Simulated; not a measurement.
# LaRu3: results and run times by method

The system is a crystal of composition LaRu3. A run at the r²SCAN level (4 atoms, 8×8×8 k mesh) finished in 7.8 s, on 2 threads of an Arm Neoverse V2. Every run below took under ten seconds.

Cell: 4 atoms, space group Pm-3m, edges of 4.121 Å, angles of 90°, 17.50 Å³ per atom. Single points with forces, stress and populations, computed with an electronic-structure code. Settings: an 8×8×8 k mesh; no spin polarisation. Each one ran with 2 threads of an Arm Neoverse V2.
- LDA (plane waves to 420 eV with PAW): 3.1 s; no gap, pressure −11.1 GPa
- PBEsol (plane waves to 420 eV with PAW): 3.2 s; no gap, pressure −7.3 GPa
- r²SCAN (plane waves to 500 eV with PAW; also fields on a grid): 7.8 s; no gap, pressure −2.4 GPa

No ratio to LDA is drawn for r²SCAN, since the runs differ in settings.

The r²SCAN run was launched with `dft run input.yaml --threads 2 --pin off --max-ram 2662MiB --backend cpu --events-out ev --progress --plain --runs-dir out`.

Times are wall-clock times, each measured once on a shared host, where other jobs can slow it. The times of the program are those of a development build of December 2026. The results hold for the settings shown, and need not be converged.
